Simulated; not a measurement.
# CH2AlCl2F at 2 levels of theory: results, times and hardware

CH2AlCl2F (SMILES [F][AlH-]1[Cl+][CH]1Cl) has 7 atoms, and is taken here as neutral and with spin multiplicity 1. A run at the r²SCAN-D4/def2-SVP level (92 basis functions) took 6.6 s, on 1 thread of an AMD EPYC (Zen 3). Every run below took under ten seconds.

Neighbour distances include: Al–Cl 2.25 Å, C–Cl 1.76 to 1.87 Å, Al–F 1.64 Å, Al–C 2.02 Å. Single points, run with an electronic-structure code. Each run used 1 thread of an AMD EPYC (Zen 3).
- r²SCAN-D4 (def2-SVP, 92 functions; no search from other starts): 6.6 s; energy −1301.41027 hartree
- HF (STO-3G, 39 functions): 1.0 s; energy −1284.80997 hartree

No cost ratio is given, since the runs differ in settings.

The r²SCAN-D4/def2-SVP run was launched with `dft run input.yaml --threads 1 --pin off --max-ram 2610MiB --events-out events.jsonl --progress --plain --runs-dir runs`.

Times are wall-clock times, each measured once on a host shared with other jobs, which makes it rough. The times of the program are those of a development build of December 2026. Unless noted, its times include a search for a lower state from other starts. Results belong to these settings; their convergence is not shown here.
